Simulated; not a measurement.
# What PBE and CCSDT(Q) cost for MoSi

MoSi has 2 atoms, and is taken here as neutral and with spin multiplicity 5, which need not be its ground state. A run at the CCSDT(Q)/def2-SVP level (49 basis functions) took 53 s, on 1 thread of an Arm Neoverse V2.

Neighbour distances: Mo–Si 2.21 Å. Single points, computed with an electronic-structure code. Settings: def2-SVP (49 functions); core potential. Each one ran with 1 thread of an Arm Neoverse V2.

| Method | Energy (hartree) | Correlation energy (hartree) | Wall time | Notes |
| --- | --- | --- | --- | --- |
| BLYP | −357.41593 | – | 18 s | unrestricted |
| PBE | −357.31745 | – | 18 s | unrestricted |
| r²SCAN | −357.44973 | – | 34 s | unrestricted |
| HF | −356.29120 | – | 2.9 s | unrestricted |
| B3LYP | −357.47223 | – | 11 s | unrestricted |
| PBE0 | −357.30328 | – | 14 s | unrestricted |
| ωB97M-V | −357.31018 | – | 33 s | unrestricted |
| B2PLYP | −357.10627 | – | 23 s | 9 frozen orbitals; unrestricted |
| RPA@PBE | −356.57160 | −0.35346 | 33 s | 9 frozen orbitals; unrestricted |
| CCSD(T) | −356.47010 | −0.24756 | 20 s | 9 frozen orbitals; restricted open-shell |
| CCSDT | −356.47163 | −0.24907 | 40 s | 9 frozen orbitals; restricted open-shell; density fitting |
| CCSDT(Q) | −356.47429 | −0.25175 | 53 s | 9 frozen orbitals; restricted open-shell |

No ratio to PBE is drawn for the higher levels, because of different settings or searches for a lower state. ⟨S²⟩ of the unrestricted determinant reaches 7.57, against 6.00 for a pure spin state. CCSDT(Q) lies 4.19 millihartree below CCSD(T). The T1 diagnostic reaches 0.090, so coupled cluster is less dependable here than usual.

The CCSDT(Q) run was launched with `dft run in.yaml --threads 1 --pin off --events-out ev --progress --plain --max-ram 2393MiB`.

Times are wall-clock times, each measured once on a shared host, where other jobs can slow it. The program was a development build of December 2026, and later builds may differ in speed. Unless noted, its times include a search for a lower state from other starts. The results hold for the settings shown, and need not be converged.
